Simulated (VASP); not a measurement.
# What PBE and r²SCAN cost for S2O5F2

The system is a periodic cell of composition S2O5F2. A run at the r²SCAN level (36 atoms, 3×3×3 k mesh) needed 20 min in VASP, with 1 MPI rank on an Intel Xeon 6975P-C (Granite Rapids).

Cell: 36 atoms, space group P-42_1c, edges of 7.494, 7.494 and 9.249 Å, angles of 90°, 14.43 Å³ per atom. Single points with forces, stress and field gradients, run with VASP 6.6.1. Settings: plane waves to 520 eV with PAW (F, O, S); a 3×3×3 k mesh; no spin polarisation.

| Method | Gap (eV) | Pressure (GPa) | Largest force (eV/Å) | Wall time | Hardware |
| --- | --- | --- | --- | --- | --- |
| PBE | 6.01 | 5.2 | 1.006 | 6.9 min | 1 MPI rank, AMD EPYC 9R45 (Zen 5) |
| PBEsol | 6.00 | 3.2 | 0.791 | 11 min | 1 MPI rank, Intel Xeon Platinum 8259CL (Cascade Lake) |
| r²SCAN | 6.72 | 0.1 | 0.036 | 20 min | 1 MPI rank, Intel Xeon 6975P-C (Granite Rapids) |

No ratio to PBE is drawn for r²SCAN, since the runs differ in hardware and settings. From PBE to r²SCAN the gap goes from 6.01 to 6.72 eV. The time of r²SCAN includes a first step with PBE, which took 4.0 min.

Each step of the r²SCAN run was launched with `mpirun -np 1 vasp_std > vasp.out`.

Each time is the wall time of a single run on a shared host, where other jobs can slow it. Gaps are read on the k mesh, which can miss the band edges. Results belong to these settings; their convergence is not shown here.
